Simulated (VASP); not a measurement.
# How long does r²SCAN take for W14Sn?

The system is a supercell of composition W14Sn. A run at the r²SCAN level (15 atoms, 3×3×3 k mesh) finished in 19 min in VASP, with 1 MPI rank on an AMD EPYC (Zen 5).

Cell: 15 atoms, edges of 6.368 Å, angles of 90°, 17.22 Å³ per atom. Single points with forces, stress and fields on a grid, computed with VASP 6.6.1. Settings: a 3×3×3 k mesh; no spin polarisation. Each one ran with 1 MPI rank on an AMD EPYC (Zen 5).
- LDA (plane waves to 400 eV with PAW (Sn_d, W_sv)): 4.5 min; no gap, pressure −12.2 GPa, largest force 0.197 eV/Å
- PBEsol (plane waves to 400 eV with PAW (Sn_d, W_sv)): 4.9 min; no gap, pressure −8.2 GPa, largest force 0.099 eV/Å
- r²SCAN (plane waves to 440 eV with PAW (Sn_d, W_sv)): 19 min; no gap, pressure −3.5 GPa, largest force 0.055 eV/Å

No ratio to LDA is drawn for r²SCAN, since the runs differ in settings. The time of r²SCAN includes a first step with PBE, which took 5.9 min.

Each step of the r²SCAN run was launched with `mpirun -np 1 vasp_std > vasp.out`.

Each time is the wall time of a single run on a host shared with other jobs, which makes it rough. The results hold for the settings shown, and need not be converged.
